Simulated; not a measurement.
How long does CCSD(T) take for C2H5NSi?

C2H5NSi (SMILES C=C1N[SiH2]1) has 9 atoms, and is taken here as neutral and with spin multiplicity 1. A run at the CCSD(T)/def2-TZVPP level (205 basis functions) took 62 s, on 2 threads of an Arm Neoverse V1. Every run below took under five minutes.

Neighbour distances include: Si–N 1.72 Å, Si–C 1.81 Å, C–N 1.40 Å, C–C 1.33 Å. Single points, run with an electronic-structure code. Each run used 2 threads of an Arm Neoverse V1.

Method     Basis                       Energy (hartree)  Correlation energy (hartree)  HOMO–LUMO gap (eV)  Dipole (D)  Wall time  Notes
BLYP-D4    def2-TZVPP (205 functions)  −423.42225        –                             3.61                –           2.1 s
revPBE-D4  def2-TZVPP (205 functions)  −423.38593        –                             3.69                –           2.1 s
B97M-V     def2-TZVPP (205 functions)  −423.38180        –                             4.03                –           10 s
r²SCAN-D4  def2-TZVPP (205 functions)  −423.35825        –                             4.17                1.57        5.5 s      also forces
HSE06-D4   def2-TZVPP (205 functions)  −423.16952        –                             4.82                –           3.2 s
LC-ωPBE    def2-TZVPP (205 functions)  −423.27611        –                             10.36               –           2.8 s
PBE0-D4    def2-TZVPP (205 functions)  −423.18384        –                             5.60                –           3.4 s
PBE-QIDH   def2-TZVPP (205 functions)  −423.06862        –                             –                   –           5.5 s      8 frozen orbitals
MP2        def2-QZVPP (391 functions)  −422.72676        −0.68990                      –                   –           21 s       8 frozen orbitals
RPA@PBE    def2-TZVPP (205 functions)  −423.04911        −1.07526                      –                   –           6.0 s      8 frozen orbitals
CCSD(T)    def2-TZVPP (205 functions)  −422.73014        −0.70875                      –                   –           62 s       8 frozen orbitals

At the same numerical settings on the same kind of machine, PBE-QIDH/def2-TZVPP took about 2.6 times as long as BLYP-D4/def2-TZVPP, RPA@PBE/def2-TZVPP about 2.9 times and CCSD(T)/def2-TZVPP about 30 times. No ratio to BLYP-D4/def2-TZVPP is drawn for r²SCAN-D4/def2-TZVPP or MP2/def2-QZVPP, since the runs differ in settings.

The CCSD(T)/def2-TZVPP run was launched with:
    dft run in.yaml --threads 2 --pin off --events-out ev --progress --plain --max-ram 4352MiB

Times are wall-clock times, each measured once on a host shared with other jobs, which makes it rough. The times of the program are those of a development build of December 2026. Unless noted, its times include a search for a lower state from other starts. The results hold for the settings shown, and need not be converged.
